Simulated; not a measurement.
# The cost of calculations on Tl2H

Tl2H has 3 atoms, and is taken here with a charge of +1 and with spin multiplicity 5, which need not be its ground state. A run at the CCSD(T)/def2-TZVPP level (114 basis functions) finished in 11 s, on 4 threads of an Arm Neoverse V1, building on an earlier run.

Neighbour distances: Tl–Tl 2.78 Å. No bond of normal length joins Tl2 and H, which come within 2.39 Å. Single points, run with an electronic-structure code. Settings: unrestricted; no search from other starts; core potential; started from an earlier run. Each one ran with 4 threads of an Arm Neoverse V1.

| Method | Basis | Energy (hartree) | Correlation energy (hartree) | Wall time | Notes |
| --- | --- | --- | --- | --- | --- |
| BLYP-D4 | def2-TZVP (106 functions) | −345.11638 | – | 1.6 s |  |
| PBE-D4 | def2-TZVP (106 functions) | −345.22623 | – | 1.3 s |  |
| r²SCAN-D4 | def2-TZVP (106 functions) | −345.32079 | – | 2.9 s |  |
| B3LYP-D4 | def2-TZVP (106 functions) | −345.28278 | – | 1.8 s |  |
| BHLYP-D4 | def2-TZVP (106 functions) | −344.91535 | – | 1.8 s |  |
| CAM-B3LYP-D4 | def2-TZVP (106 functions) | −345.07419 | – | 2.0 s |  |
| MP2 | def2-TZVP (106 functions) | −343.86241 | −0.65321 | 1.1 s | 8 frozen orbitals |
| RPA@PBE | def2-TZVP (106 functions) | −344.02073 | −0.85228 | 2.5 s | 8 frozen orbitals |
| CCSD(T) | def2-TZVPP (114 functions) | −343.84286 | −0.63326 | 11 s | 8 frozen orbitals |

No ratio to PBE-D4/def2-TZVP is drawn for the higher levels, because of different settings or a start from an earlier run.

The CCSD(T)/def2-TZVPP run was launched with `dft run in.yaml --threads 4 --pin off --events-out ev --progress --plain --max-ram 3916MiB`.

Times are wall-clock times, each measured once on a shared host, where other jobs can slow it. The program was a development build of December 2026, and later builds may differ in speed. Results belong to these settings; their convergence is not shown here.
